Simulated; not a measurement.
# Timings for C4H4ClFN2: HF and r²SCAN

C4H4ClFN2 (SMILES Cn1ncc(F)c1Cl) has 12 atoms, and is taken here as neutral and with spin multiplicity 1. A run at the r²SCAN-D4/def2-SVP level (136 basis functions) took 1.9 s, on 4 threads of an Arm Neoverse V1. Every run below took under ten seconds.

Neighbour distances include: C–Cl 1.71 Å, C–F 1.34 Å, N–N 1.32 Å, C–N 1.32 to 1.43 Å. Single points, run with an electronic-structure code. Each run used 4 threads of an Arm Neoverse V1.
- r²SCAN-D4 (def2-SVP, 136 functions; no search from other starts): 1.9 s; energy −823.70526 hartree
- HF (STO-3G, 48 functions): 0.22 s; energy −812.00162 hartree

No ratio is drawn from the two times, since the runs differ in settings.

The r²SCAN-D4/def2-SVP run was launched with `dft run input.yaml --threads 4 --pin off --max-ram 7830MiB --events-out events.jsonl --progress --plain --runs-dir runs`.

Times are wall-clock times, each measured once on a shared host, where other jobs can slow it. The program was a development build of December 2026, and later builds may differ in speed. Unless noted, its times include a search for a lower state from other starts. Results belong to these settings; their convergence is not shown here.
